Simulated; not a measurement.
# How long does r²SCAN take for CH4BrGaSi?

CH4BrGaSi (SMILES C[Si][GaH][Br]) has 8 atoms, and is taken here as neutral and with spin multiplicity 1. A run at the r²SCAN-D4/def2-SVP level (116 basis functions) took 3.6 s, on 2 threads of an AMD EPYC 7R43 (Zen 3). Every run below took under ten seconds.

Neighbour distances include: Ga–Br 2.38 Å, Ga–Si 2.47 Å, Si–C 1.94 Å, Ga–H 1.67 Å. Single points, run with an electronic-structure code. Hardware for each run: 2 threads of an AMD EPYC 7R43 (Zen 3).
- r²SCAN-D4 (def2-SVP, 116 functions; no search from other starts): 3.6 s; energy −4828.26890 hartree, HOMO–LUMO gap 2.06 eV
- HF (STO-3G, 54 functions): 1.5 s; energy −4770.87548 hartree

No cost ratio is given, since the runs differ in settings.

The r²SCAN-D4/def2-SVP run was launched with `dft run input.yaml --threads 2 --pin off --max-ram 4350MiB --events-out events.jsonl --progress --plain --runs-dir runs`.

Each time is the wall time of a single run on a shared host, where other jobs can slow it. The program was a development build of December 2026, and later builds may differ in speed. Unless noted, its times include a search for a lower state from other starts. The results hold for the settings shown, and need not be converged.
